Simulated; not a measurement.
# The cost of calculations on Si2N2O

The system is a periodic cell of composition Si2N2O. A run at the HSE06 level (80 atoms, 1×1×1 k mesh) needed 24 s, on one NVIDIA H100 GPU and 4 threads of an AMD EPYC 7R13 (Zen 3). Every run below took under a minute.

Cell: 80 atoms, space group Cmc2_1, edges of 10.489, 10.489 and 9.730 Å, angles of 90°, 90° and 63.5°, 11.97 Å³ per atom. Single points with forces and stress, computed with an electronic-structure code. Settings: plane waves to 420 eV with PAW (an earlier set); no spin polarisation. Each one ran with one NVIDIA H100 GPU and 4 threads of an AMD EPYC 7R13 (Zen 3).

| Method | k mesh | Gap (eV) | Pressure (GPa) | Largest force (eV/Å) | Wall time |
| --- | --- | --- | --- | --- | --- |
| PBEsol | 1×1×1 shifted | 5.47 | 0.0 | 0.033 | 9.4 s |
| HSE06 | 1×1×1 | 6.55 | −2.5 | 0.200 | 24 s |

No cost ratio is given, since the runs differ in settings.

Times are wall-clock times, each measured once on a host shared with other jobs, which makes it rough. Other jobs may have used the GPU too. The times of the program are those of a development build of December 2026. Gaps are read on the k mesh, which can miss the band edges. Results belong to these settings; their convergence is not shown here.
